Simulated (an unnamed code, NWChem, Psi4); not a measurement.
Timings for C3HN: PBE, CCSD(T) and more

C3HN (SMILES C#CC#N) has 5 atoms, and is taken here as neutral and with spin multiplicity 1.

Neighbour distances at the start: C–N 1.15 Å, C–C 1.20 to 1.37 Å, C–H 1.06 Å. Geometry optimisations, computed with the unnamed code.

Method     Basis                       Energy (hartree)  Correlation energy (hartree)  Dipole (D)  Wall time  Hardware                                                 Notes
PBE-D4     def2-TZVPP (138 functions)  −169.43503        –                             3.78        5.2 s      2 threads, Arm Neoverse V2
r²SCAN-D4  def2-TZVPP (138 functions)  −169.53842        –                             3.89        8.9 s      2 threads, Arm Neoverse V2
B3LYP-D4   def2-TZVPP (138 functions)  −169.64739        –                             3.87        5.6 s      2 threads, Arm Neoverse V2
B2PLYP     def2-TZVPP (138 functions)  −169.50820        –                             –           22 s       2 threads, Arm Neoverse V2                               4 frozen orbitals
MP2        def2-TZVPP (138 functions)  −169.24496        −0.63948                      –           42 s       2 threads, Intel Xeon at 2.5 GHz (Skylake/Cascade Lake)  4 frozen orbitals
CCSD(T)    cc-pV(T+d)Z                 −169.27911        −0.67677                      –           5.2 min    4 threads, Arm Neoverse N1                               4 frozen orbitals

No ratio to PBE-D4/def2-TZVPP is drawn for the higher levels, because of different hardware or settings or possibly different numbers of steps.

Another geometry was used too. Neighbour distances: C–N 1.15 Å, C–C 1.20 to 1.37 Å, C–H 1.07 Å. Single points, computed with the unnamed code. Settings: def2-SVPD (88 functions). Each one ran with 1 thread of an Arm Neoverse V2.

Method    Energy (hartree)  Correlation energy (hartree)  HOMO–LUMO gap (eV)  Wall time  Notes
PBE       −169.24679        –                             5.27                2.9 s
HF        −168.41942        –                             13.95               1.4 s
RPA@PBE0  −169.14378        −0.74138                      –                   5.4 s      4 frozen orbitals

At the same numerical settings on the same kind of machine, RPA@PBE0 took about 1.8 times as long as PBE.

The geometry is the same as just above. Single points, computed with Psi4 1.11. Settings: def2-SVPD (88 functions).

Method      Energy (hartree)  Correlation energy (hartree)  HOMO–LUMO gap (eV)  Dipole (D)  Hardware                                       Notes
PBE         −169.24679        –                             5.27                3.78        1 thread, Intel Xeon 6975P-C (Granite Rapids)  also forces
r²SCAN      −169.34550        –                             5.68                3.90        1 thread, Intel Xeon 6975P-C (Granite Rapids)
HF          −168.41942        –                             13.95               4.16        1 thread, AMD EPYC 7R43 (Zen 3)                also forces
HSE06       −169.25925        –                             6.67                3.88        1 thread, AMD EPYC 7R43 (Zen 3)
DSD-PBEP86  −169.10611        –                             –                   –           1 thread, AMD EPYC 7R43 (Zen 3)                4 frozen orbitals; density fitting for correlation
MP2         −168.96656        −0.54714                      –                   –           1 thread, AMD EPYC 7R43 (Zen 3)                4 frozen orbitals
MP3         −168.96642        −0.54700                      –                   –           1 thread, AMD EPYC 7R43 (Zen 3)                4 frozen orbitals
CCSD        −168.97510        −0.55568                      –                   –           1 thread, AMD EPYC 7R43 (Zen 3)                4 frozen orbitals

MP2 gives 98 % of the correlation energy of CCSD.

The geometry is the same as just above. Single points, run with NWChem 7.3.0. Settings: def2-SVPD (88 functions). Hardware for each run: 1 thread of an AMD EPYC 9R45 (Zen 5).

Method   Energy (hartree)  Correlation energy (hartree)  HOMO–LUMO gap (eV)  Dipole (D)  Notes
PBE      −169.24679        –                             –                   3.78        also forces
r²SCAN   −169.34550        –                             5.68                3.90        also forces
HF       −168.41942        –                             13.95               4.16        also forces
PBE0     −169.24311        –                             7.45                3.88        also forces
B2PLYP   −169.29233        –                             –                   –           4 frozen orbitals
MP2      −168.96656        −0.54714                      –                   –           4 frozen orbitals; also forces
CCSD(T)  −169.00347        −0.58404                      –                   –           4 frozen orbitals

MP2 gives 94 % of the correlation energy of CCSD(T).

The CCSD(T)/def2-SVPD run was launched with:
    nwchem c3hn.nw > c3hn.out

Each time is the wall time of a single run on a host shared with other jobs, which makes it rough. The times of the unnamed code are those of a development build of December 2026. Unless noted, its times include a search for a lower state from other starts. The results hold for the settings shown, and need not be converged.
